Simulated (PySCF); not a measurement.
How long does B3LYP take for C8H9B?

C8H9B (SMILES BC1=CC2C3C=CC1C32) has 18 atoms, and is taken here as neutral and with spin multiplicity 1. An NMR calculation at the B3LYP/pcSseg-1 level (198 basis functions) finished in 37 s in PySCF, on 1 thread of an Arm Neoverse V1. Every run below took under a minute.

Neighbour distances: C–C 1.34 to 1.57 Å, B–C 1.53 Å, C–H 1.07 to 1.09 Å, B–H 1.17 Å. NMR calculations, computed with PySCF 2.14.0 (with in-house routines). Settings: density fitting.

Method  Basis                     Mean C shielding (ppm)  Mean H shielding (ppm)  HOMO–LUMO gap (eV)  Wall time  Hardware                   Notes
LDA     6-31G* (144 functions)    97.7                    26.56                   2.87                16 s       1 thread, Arm Neoverse N1  continuum solvent, acetone
B3LYP   pcSseg-1 (198 functions)  81.2                    26.97                   4.55                37 s       1 thread, Arm Neoverse V1  also field gradients and a triplet excitation
PBE0    pcSseg-1 (198 functions)  87.0                    26.75                   4.94                36 s       1 thread, Arm Neoverse V1  also field gradients and a triplet excitation

No ratio to LDA/6-31G* is drawn for B3LYP/pcSseg-1 or PBE0/pcSseg-1, since the runs differ in hardware and settings.

Times are wall-clock times, each measured once on a host shared with other jobs, which makes it rough. The results hold for the settings shown, and need not be converged.
